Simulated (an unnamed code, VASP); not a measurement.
# Pd10 at 2 levels of theory: results, times and hardware

The system is a slab of composition Pd10. A relaxation of the atoms at the r²SCAN level (10 atoms, 12×9×1 k mesh) finished in 9.9 min in the unnamed code, on 2 threads of an Arm Neoverse V2.

Starting cell: 10 atoms, edges of 2.763, 3.907 and 27.433 Å, angles of 90°. Relaxation of the atoms, computed with the unnamed code. Further output: fields on a grid. Settings: plane waves to 500 eV with PAW; a 12×9×1 k mesh; no spin polarisation. r²SCAN took 9.9 min on 2 threads of an Arm Neoverse V2. Result: no gap.

Another structure of this composition, at the start: 10 atoms, edges of 2.740, 3.875 and 27.330 Å, angles of 90°. Relaxation of the atoms, computed with VASP 6.6.1. Settings: plane waves to 450 eV with PAW (Pd); a 13×9×1 k mesh; no spin polarisation; PBEsol. Result: no gap.

The r²SCAN run was launched with `dft run input.yaml --threads 2 --pin off --max-ram 5120MiB --backend cpu --events-out ev --progress --plain --runs-dir out`.

Times are wall-clock times, each measured once on a shared host, where other jobs can slow it. The times of the unnamed code are those of a development build of December 2026. The results hold for the settings shown, and need not be converged.
